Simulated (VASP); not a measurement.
# The cost of calculations on Ga2As3

The system is a crystal of composition Ga2As3. A run at the r²SCAN level (10 atoms, 7×7×7 k mesh) needed 19 min in VASP, with 1 MPI rank on an Intel Xeon.

Starting cell: 10 atoms, space group R-3c, edges of 7.519 Å, angles of 50°, 22.97 Å³ per atom. Relaxation of cell and atoms, computed with VASP 6.6.1. Settings: plane waves to 600 eV with PAW (As, Ga_d); a 6×6×6 k mesh; no spin polarisation. PBE took 1.7 h with 1 MPI rank on an AMD EPYC (Zen 5). Result: relaxed volume 23.38 Å³/atom, no gap.

Another cell: 10 atoms, space group R-3c, edges of 6.040, 6.040 and 6.460 Å, angles of 117.9°, 117.9° and 60°, 17.18 Å³ per atom. Single point with forces and stress, run with VASP 6.6.1. Settings: plane waves to 550 eV with PAW (As, Ga_d); a 7×7×7 k mesh; no spin polarisation. r²SCAN took 19 min with 1 MPI rank on an Intel Xeon. Result: no gap, pressure 24.4 GPa, largest force 0.454 eV/Å.

The time of r²SCAN includes a first step with PBE, which took 5.7 min.

Each step of the r²SCAN run was launched with `mpirun -np 1 vasp_std > vasp.out`.

Each time is the wall time of a single run on a host shared with other jobs, which makes it rough. Results belong to these settings; their convergence is not shown here.
